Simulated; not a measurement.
# How long does HSE06 take for NaLaO2?

The system is a crystal of composition NaLaO2. A run at the HSE06 level (8 atoms, 4×4×4 k mesh) needed 2.5 min, on 4 threads of an Arm Neoverse V1. Every run below took under five minutes.

Cell: 8 atoms, space group I4_1/amd, edges of 6.639 Å, angles of 137.6°, 137.6° and 61.5°, 16.44 Å³ per atom. Single points with forces, stress and bands on a path, run with an electronic-structure code. Settings: no spin polarisation. Each one ran with 4 threads of an Arm Neoverse V1.

| Method | Basis | k mesh | Gap (eV) | Pressure (GPa) | Largest force (eV/Å) | Wall time | Notes |
| --- | --- | --- | --- | --- | --- | --- | --- |
| PBE | PAW, 420 eV | 8×8×8 | 3.20 | 1.4 | 0.019 | 11 s | also fields on a grid |
| r²SCAN | PAW, 500 eV | 8×8×8 | 3.73 | 0.0 | 0.004 | 19 s | also fields on a grid |
| HSE06 | PAW, 420 eV | 4×4×4 | 4.62 | −0.7 | 0.067 | 2.5 min | also fields on a grid |
| PBE0 | PAW, 420 eV | 4×4×4 | 5.34 | −0.6 | 0.063 | 2.5 min |  |

No ratio to PBE is drawn for r²SCAN, HSE06 or PBE0, since the runs differ in settings.

Starting cell: 8 atoms, space group I4_1/amd, edges of 6.697 Å, angles of 137.8°, 137.8° and 61.1°, 16.72 Å³ per atom. Relaxation of cell and atoms, run with an electronic-structure code. Settings: plane waves to 500 eV with PAW; a 6×6×6 k mesh; no spin polarisation. r²SCAN took 31 s on 4 threads of an Arm Neoverse V1. Result: relaxed volume 16.44 Å³/atom, gap 3.73 eV.

The HSE06 run was launched with `dft run input.yaml --threads 4 --pin off --max-ram 5529MiB --backend cpu --events-out ev --progress --plain --runs-dir out`.

Each time is the wall time of a single run on a host shared with other jobs, which makes it rough. The times of the program are those of a development build of December 2026. Gaps are read on the k mesh, which can miss the band edges. Results belong to these settings; their convergence is not shown here.
